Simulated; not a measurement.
# Timings for PbSe2: PBEsol and r²SCAN

The system is a crystal of composition PbSe2. A relaxation of cell and atoms at the r²SCAN level (6 atoms, 4×4×4 k mesh) took 5.2 min, on 1 thread of an Arm Neoverse V1.

Starting cell: 6 atoms, space group I-42d, edges of 6.617 Å, angles of 123.4°, 123.4° and 84.2°, 32.19 Å³ per atom. Relaxation of cell and atoms, run with an electronic-structure code. Settings: plane waves to 500 eV with PAW; a 4×4×4 k mesh; no spin polarisation. r²SCAN took 5.2 min on 1 thread of an Arm Neoverse V1. Result: relaxed volume 33.32 Å³/atom, gap 0.53 eV.

Starting cell: 6 atoms, space group I-42d, edges of 6.988 Å, angles of 132.8°, 132.8° and 69°, 30.04 Å³ per atom. Relaxation of cell and atoms, run with an electronic-structure code. Settings: plane waves to 420 eV with PAW; a 10×10×10 k mesh; no spin polarisation. PBEsol took 4.3 min on 1 thread of an Intel Xeon Platinum 8488C (Sapphire Rapids). Result: relaxed volume 30.40 Å³/atom, no gap.

The r²SCAN run was launched with `dft run input.yaml --threads 1 --pin off --max-ram 2560MiB --backend cpu --events-out ev --progress --plain --runs-dir out`.

Each time is the wall time of a single run on a host shared with other jobs, which makes it rough. The times of the program are those of a development build of December 2026. Gaps are read on the k mesh, which can miss the band edges. Results belong to these settings; their convergence is not shown here.
